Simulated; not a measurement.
# How long does CCSD(T) take for CoSi4?

CoSi4 has 5 atoms, and is taken here as neutral and with spin multiplicity 2. A run at the CCSD(T)/def2-SVP level (103 basis functions) needed 57 s, on 4 threads of an Arm Neoverse V2, building on an earlier run. Every run below took under five minutes.

Neighbour distances: Co–Si 2.26 to 2.29 Å, Si–Si 2.30 to 2.46 Å. Single points, run with an electronic-structure code. Settings: unrestricted; no search from other starts; started from an earlier run. Hardware for each run: 4 threads of an Arm Neoverse V2.

| Method | Basis | Energy (hartree) | Correlation energy (hartree) | Dipole (D) | Wall time | Notes |
| --- | --- | --- | --- | --- | --- | --- |
| PBE-D4 | def2-TZVP (193 functions) | −2539.94620 | – | 3.14 | 14 s | also forces |
| r²SCAN-D4 | def2-TZVP (193 functions) | −2540.61307 | – | – | 36 s |  |
| PBE0-D4 | def2-TZVP (193 functions) | −2540.01309 | – | – | 38 s |  |
| ωB97M-V | def2-TZVP (193 functions) | −2540.55170 | – | – | 1.9 min |  |
| PBE-QIDH | def2-TZVP (193 functions) | −2539.45948 | – | – | 41 s | 25 frozen orbitals |
| CCSD(T) | def2-SVP (103 functions) | −2537.16740 | −0.76582 | – | 57 s | 25 frozen orbitals |

No ratio to PBE-D4/def2-TZVP is drawn for the higher levels, since the runs differ in settings. ⟨S²⟩ of the unrestricted determinant reaches 1.93, against 0.75 for a pure spin state. The T1 diagnostic reaches 0.053, so coupled cluster is less dependable here than usual.

The CCSD(T)/def2-SVP run was launched with `dft run in.yaml --threads 4 --pin off --events-out ev --progress --plain --max-ram 4787MiB`.

Times are wall-clock times, each measured once on a host shared with other jobs, which makes it rough. The program was a development build of December 2026, and later builds may differ in speed. Results belong to these settings; their convergence is not shown here.
